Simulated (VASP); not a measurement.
# Timings for Ni3O: PBE and r²SCAN

The system is a crystal of composition Ni3O. A relaxation of cell and atoms at the r²SCAN level (8 atoms, 4×4×4 k mesh) needed 29 min in VASP, with 1 MPI rank on an Intel Xeon.

Starting cell: 8 atoms, space group Pm-3n, edges of 4.238 Å, angles of 90°, 9.52 Å³ per atom. Relaxations of cell and atoms, computed with VASP 6.6.1. Further output: populations. Settings: a 4×4×4 k mesh; spin-polarised.
- PBE (plane waves to 600 eV with PAW (Ni, O)): 9.4 min with 1 MPI rank on a virtual AMD Turin; relaxed volume 10.74 Å³/atom, no gap, net moment 5.90 μB
- r²SCAN (plane waves to 660 eV with PAW (Ni, O)): 29 min with 1 MPI rank on an Intel Xeon; relaxed volume 10.39 Å³/atom, no gap, net moment 5.97 μB

No ratio is drawn from the two times, since the runs differ in hardware and settings. The time of r²SCAN includes a first relaxation with PBE, which took 10 min. A busy host probably lengthened the run of PBE.

Each step of the r²SCAN run was launched with `mpirun -np 1 vasp_std > vasp.out`.

Each time is the wall time of a single run on a shared host, where other jobs can slow it. Results belong to these settings; their convergence is not shown here.
